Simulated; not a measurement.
# CuSi23O48 at 2 levels of theory: results, times and hardware

The system is a supercell of composition CuSi23O48 with a charge of −2 per cell. A run at the HSE06 level (72 atoms, 1×1×1 shifted k mesh) finished in 25 s, on one NVIDIA GB200 GPU and 8 threads of an Arm Neoverse V2. Every run below took under a minute.

Cell: 72 atoms, edges of 9.902, 9.902 and 10.886 Å, angles of 90°, 90° and 120°, 12.84 Å³ per atom. Single point with forces, populations and analysis of states, run with an electronic-structure code. Settings: plane waves to 420 eV with PAW; a 1×1×1 shifted k mesh; spin-polarised; symmetry off. HSE06 took 25 s on one NVIDIA GB200 GPU and 8 threads of an Arm Neoverse V2. Result: gap 4.20 eV, largest force 0.750 eV/Å, net moment 1.00 μB.

The forces show that the atoms are well away from equilibrium.

Starting cell: 72 atoms, edges of 9.902, 9.902 and 10.886 Å, angles of 90°, 90° and 120°, 12.84 Å³ per atom. Its atoms' positions may differ from those above. Relaxation of the atoms, computed with an electronic-structure code. Further output: populations. Settings: plane waves to 420 eV with PAW; a 1×1×1 shifted k mesh; spin-polarised; symmetry off. PBEsol took 11 s on one NVIDIA GB200 GPU and 8 threads of an Arm Neoverse V2. Result: gap 0.50 eV, net moment 1.00 μB.

The HSE06 run was launched with `dft run in.yaml --threads 8 --pin off --max-ram 118750MiB --runs-dir r --events-out ev --progress --plain --backend cuda --devices 0, --max-vram 170GiB`.

Each time is the wall time of a single run on a host shared with other jobs, which makes it rough. Other jobs may have used the GPU too. The times of the program are those of a development build of December 2026. With spin, its times can include a search for a lower state. Gaps lie between the cell's highest filled and lowest empty level on the k mesh. The 1×1×1 mesh is coarse, and a denser one would cost more. The results hold for the settings shown, and need not be converged.
